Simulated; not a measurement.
# What PBE and CCSD(T) cost for GaH3O3

GaH3O3 has 7 atoms, and is taken here as neutral and with spin multiplicity 1. A run at the CCSD(T)/def2-TZVPP level (183 basis functions) needed 55 s, on 4 threads of an Arm Neoverse V1, building on an earlier run.

Neighbour distances: Ga–O 1.79 to 1.85 Å, O–O 1.47 Å, Ga–H 1.55 Å, O–H 0.98 Å. Single points, run with an electronic-structure code. Settings: no search from other starts; started from an earlier run. Each run used 4 threads of an Arm Neoverse V1.

| Method | Basis | Energy (hartree) | Correlation energy (hartree) | HOMO–LUMO gap (eV) | Dipole (D) | Wall time | Notes |
| --- | --- | --- | --- | --- | --- | --- | --- |
| PBE-D4 | def2-TZVP (159 functions) | −2151.86912 | – | 4.33 | 1.44 | 1.3 s | also forces |
| r²SCAN-D4 | def2-TZVP (159 functions) | −2152.26755 | – | 4.99 | – | 2.3 s |  |
| LC-ωPBE | def2-TZVP (159 functions) | −2152.00167 | – | 11.89 | – | 1.4 s |  |
| PBE0-D4 | def2-TZVP (159 functions) | −2151.89161 | – | 6.90 | – | 1.9 s |  |
| ωB97M-V | def2-TZVP (159 functions) | −2152.21353 | – | 11.08 | – | 4.8 s |  |
| CCSD(T) | def2-TZVPP (183 functions) | −2150.62308 | −0.99954 | – | – | 55 s | 12 frozen orbitals |

No ratio to PBE-D4/def2-TZVP is drawn for the higher levels, since the runs differ in settings.

The CCSD(T)/def2-TZVPP run was launched with `dft run in.yaml --threads 4 --pin off --events-out ev --progress --plain --max-ram 3916MiB`.

Each time is the wall time of a single run on a host shared with other jobs, which makes it rough. The program was a development build of December 2026, and later builds may differ in speed. Results belong to these settings; their convergence is not shown here.
